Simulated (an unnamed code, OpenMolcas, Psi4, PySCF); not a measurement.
AlCl2F at 23 levels of theory: results, times and hardware

AlCl2F (SMILES [F][Al]([Cl])[Cl]) has 4 atoms, and is taken here as neutral and with spin multiplicity 1. A run at the CCSD(T)/def2-TZVPP level (157 basis functions) needed 3.2 s in the unnamed code, on 8 threads of a virtual AMD Turin.

Neighbour distances: Al–Cl 2.06 Å, Al–F 1.63 Å. The geometry need not be a minimum. Single points, run with the unnamed code.

Method     Basis                       Energy (hartree)  Correlation energy (hartree)  HOMO–LUMO gap (eV)  Wall time  Hardware                                        Notes
LDA        def2-TZVPP (157 functions)  −1258.31993       –                             –                   0.55 s     8 threads, virtual AMD Turin
PBE-D4     def2-TZVPP (157 functions)  −1262.36992       –                             –                   0.55 s     8 threads, virtual AMD Turin
B97M-V     def2-TZVPP (157 functions)  −1262.64445       –                             –                   1.3 s      8 threads, virtual AMD Turin
r²SCAN-D4  def2-TZVPP (157 functions)  −1262.85278       –                             –                   1.1 s      8 threads, virtual AMD Turin
HF         def2-SVPD (101 functions)   −1260.16013       –                             13.84               2.4 s      1 thread, Intel Xeon Platinum 8375C (Ice Lake)
B3LYP-D4   def2-TZVPP (157 functions)  −1263.03223       –                             –                   0.95 s     8 threads, virtual AMD Turin
PBE0-D4    def2-TZVPP (157 functions)  −1262.46659       –                             8.32                0.90 s     8 threads, virtual AMD Turin
ωB97M-V    def2-TZVPP (157 functions)  −1262.89877       –                             –                   2.0 s      8 threads, virtual AMD Turin
PBE-QIDH   def2-TZVPP (157 functions)  −1262.20274       –                             –                   1.4 s      8 threads, virtual AMD Turin                    16 frozen orbitals
MP2        def2-QZVPP (267 functions)  −1261.46940       −0.76257                      –                   2.4 s      8 threads, virtual AMD Turin                    16 frozen orbitals
RPA@PBE    def2-TZVPP (157 functions)  −1261.71219       −1.09077                      –                   1.3 s      8 threads, virtual AMD Turin                    16 frozen orbitals
CCSD(T)    def2-TZVPP (157 functions)  −1261.41927       −0.75026                      –                   3.2 s      8 threads, virtual AMD Turin                    16 frozen orbitals
CCSDT      STO-3G (32 functions)       −1246.50258       −0.06118                      –                   0.70 s     1 thread, Arm Neoverse V1                       16 frozen orbitals
CCSDT(Q)   STO-3G (32 functions)       −1246.50277       −0.06137                      –                   0.81 s     1 thread, Arm Neoverse V1                       16 frozen orbitals
CCSDTQ     STO-3G (32 functions)       −1246.50264       −0.06124                      –                   20 s       1 thread, Arm Neoverse V1                       16 frozen orbitals
full CI    STO-3G (32 functions)       −1246.50260       –                             –                   12 s       1 thread, Arm Neoverse V1                       16 frozen orbitals

With matching settings and hardware, PBE-QIDH/def2-TZVPP took about 1.1 times as long as B97M-V/def2-TZVPP, RPA@PBE/def2-TZVPP about as long and CCSD(T)/def2-TZVPP about 2.6 times. No ratio to B97M-V/def2-TZVPP is drawn for some of the others, because of different hardware or settings or a very short run.

The geometry is the same as above. Single points, computed with Psi4 1.11. Settings: def2-SVPD (101 functions).

Method   Energy (hartree)  Correlation energy (hartree)  HOMO–LUMO gap (eV)  Dipole (D)  Hardware                                               Notes
BLYP     −1262.45242       –                             5.80                0.49        1 thread, Intel Xeon 6975P-C (Granite Rapids)          also forces
M06-L    −1262.45699       –                             6.92                0.40        1 thread, Intel Xeon 6975P-C (Granite Rapids)          also forces
HF       −1260.16013       –                             13.84               0.47        1 thread, Intel Xeon 6975P-C (Granite Rapids)
B3LYP    −1262.51392       –                             7.59                0.50        1 thread, Intel Xeon 6975P-C (Granite Rapids)          also forces
B2PLYP   −1261.99947       –                             –                   –           1 thread, Intel Xeon 6975P-C (Granite Rapids)          16 frozen orbitals; density fitting for correlation
MP2      −1260.70005       −0.53992                      –                   –           1 thread, Intel Xeon 6975P-C (Granite Rapids)          16 frozen orbitals
MP3      −1260.72229       −0.56216                      –                   –           1 thread, Intel Xeon Platinum 8488C (Sapphire Rapids)  16 frozen orbitals
CCSD(T)  −1260.73912       −0.57899                      –                   –           1 thread, Intel Xeon 6975P-C (Granite Rapids)          16 frozen orbitals

MP2 gives 93 % of the correlation energy of CCSD(T).

The geometry is the same as above. Single points, run with PySCF 2.14.0.

Method   Basis                      Energy (hartree)  Correlation energy (hartree)  HOMO–LUMO gap (eV)  Dipole (D)  Hardware                                                Notes
PBE      def2-SVPD (101 functions)  −1261.85534       –                             5.93                0.49        1 thread, Arm Neoverse V2
r²SCAN   def2-SVPD (101 functions)  −1262.34567       –                             6.83                0.44        1 thread, Arm Neoverse V2
B3LYP    def2-SVPD (101 functions)  −1262.51391       –                             7.59                0.50        1 thread, Arm Neoverse V2
B2PLYP   def2-SVPD (101 functions)  −1261.99942       –                             –                   –           1 thread, Arm Neoverse V2                               16 frozen orbitals
MP2      pcseg-2 (132 functions)    −1261.32209       −0.66061                      –                   –           1 thread, Intel Xeon at 2.5 GHz (Skylake/Cascade Lake)  16 frozen orbitals; also forces
CCSD(T)  def2-SVPD (101 functions)  −1260.73912       −0.57899                      –                   –           1 thread, Arm Neoverse V2                               16 frozen orbitals

The geometry is the same as above. Single points, computed with OpenMolcas 26.06. Settings: def2-SVPD (101 functions). Each one ran with 1 thread of an Arm Neoverse V1.

Method   Energy (hartree)  Correlation energy (hartree)  HOMO–LUMO gap (eV)  Dipole (D)  Notes
PBE      −1261.85534       –                             5.93                0.49        also forces
r²SCAN   −1262.34566       –                             6.83                0.44        also forces
HF       −1260.16013       –                             13.84               0.47        also forces
B3LYP    −1262.51391       –                             7.59                0.50        also forces
B2PLYP   −1261.99942       –                             –                   –           16 frozen orbitals
MP2      −1260.70005       −0.53992                      –                   –           16 frozen orbitals
CCSD(T)  −1260.73912       −0.57899                      –                   –           16 frozen orbitals; Cholesky decomposition

The CCSD(T)/def2-TZVPP run was launched with:
    dft run in.yaml --threads 8 --pin off --events-out ev --progress --plain --max-ram 19148MiB

Each time is the wall time of a single run on a host shared with other jobs, which makes it rough. The unnamed code was a development build of December 2026, and later builds may differ in speed. Unless noted, its times include a search for a lower state from other starts. Results belong to these settings; their convergence is not shown here.
